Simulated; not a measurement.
CH3NSSi: results and run times by method

CH3NSSi has 7 atoms, and is taken here as neutral and with spin multiplicity 1. A run at the CCSD(T)/def2-TZVPP level (188 basis functions) needed 54 s, on 2 threads of an Arm Neoverse V1. Every run below took under a minute.

Neighbour distances include: Si–S 2.30 Å, C–S 1.79 Å, Si–N 1.57 Å, Si–C 1.68 Å. Single points, run with an electronic-structure code. Settings: def2-TZVPP (188 functions). Each one ran with 2 threads of an Arm Neoverse V1.

Method     Energy (hartree)  Correlation energy (hartree)  HOMO–LUMO gap (eV)  Wall time  Notes
PBE-D4     −781.89134        –                             –                   2.4 s
r²SCAN-D4  −782.20879        –                             –                   5.5 s
B3LYP-D4   −782.35822        –                             –                   3.1 s
PBE0-D4    −781.94512        –                             4.86                3.4 s
ωB97M-V    −782.23498        –                             –                   11 s
CCSD(T)    −781.19531        −0.72527                      –                   54 s       12 frozen orbitals

With matching settings and hardware, r²SCAN-D4 took about 2.3 times as long as PBE-D4, ωB97M-V about 4.4 times and CCSD(T) about 23 times.

The CCSD(T) run was launched with:
    dft run in.yaml --threads 2 --pin off --events-out ev --progress --plain --max-ram 4352MiB

Times are wall-clock times, each measured once on a host shared with other jobs, which makes it rough. The program was a development build of December 2026, and later builds may differ in speed. Unless noted, its times include a search for a lower state from other starts. The results hold for the settings shown, and need not be converged.
